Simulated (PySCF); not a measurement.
# What ωB97X and PBE0 cost for C2H3AlLi

C2H3AlLi has 7 atoms, and is taken here with a charge of +1 and with spin multiplicity 1. A run at the PBE0-D3(BJ)/def2-TZVPD level (161 basis functions) took 3.2 s in PySCF, on 1 thread of an Arm Neoverse V1. Every run below took under ten seconds.

Neighbour distances include: Al–C 1.93 Å, Li–Al 2.73 Å, C–C 1.23 Å, Li–C 2.20 Å. Single points, computed with PySCF 2.14.0 (with in-house routines). Settings: density fitting. Hardware for each run: 1 thread of an Arm Neoverse V1.
- PBE0-D3(BJ) (def2-TZVPD, 161 functions): 3.2 s; energy −327.50053 hartree, HOMO–LUMO gap 6.74 eV
- ωB97X-D3(BJ) (def2-TZVP, 131 functions): 3.0 s; energy −327.80537 hartree, HOMO–LUMO gap 11.13 eV

No ratio is drawn from the two times, since the runs differ in settings.

Each time is the wall time of a single run on a shared host, where other jobs can slow it. Results belong to these settings; their convergence is not shown here.
